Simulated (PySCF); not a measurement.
# C4H7F3O: results and run times by method

C4H7F3O (SMILES CCOCC(F)(F)F) has 15 atoms, and is taken here as neutral and with spin multiplicity 1. An NMR calculation at the PBE0/pcSseg-1 level (171 basis functions) needed 21 s in PySCF, on 1 thread of an Arm Neoverse V1. Every run below took under a minute.

Neighbour distances: C–F 1.33 to 1.34 Å, C–O 1.39 to 1.42 Å, C–C 1.52 to 1.54 Å, C–H 1.09 to 1.10 Å. NMR calculations, run with PySCF 2.14.0 (with in-house routines). Settings: density fitting. Each run used 1 thread of an Arm Neoverse V1.

| Method | Basis | Mean C shielding (ppm) | Mean H shielding (ppm) | HOMO–LUMO gap (eV) | Wall time | Notes |
| --- | --- | --- | --- | --- | --- | --- |
| B97-2 | Sadlej pVTZ (255 functions) | 121.0 | 29.32 | 7.77 | 41 s |  |
| PBE0 | pcSseg-1 (171 functions) | 112.4 | 28.94 | 9.46 | 21 s | also field gradients |

No ratio is drawn from the two times, since the runs differ in settings.

Times are wall-clock times, each measured once on a host shared with other jobs, which makes it rough. Results belong to these settings; their convergence is not shown here.
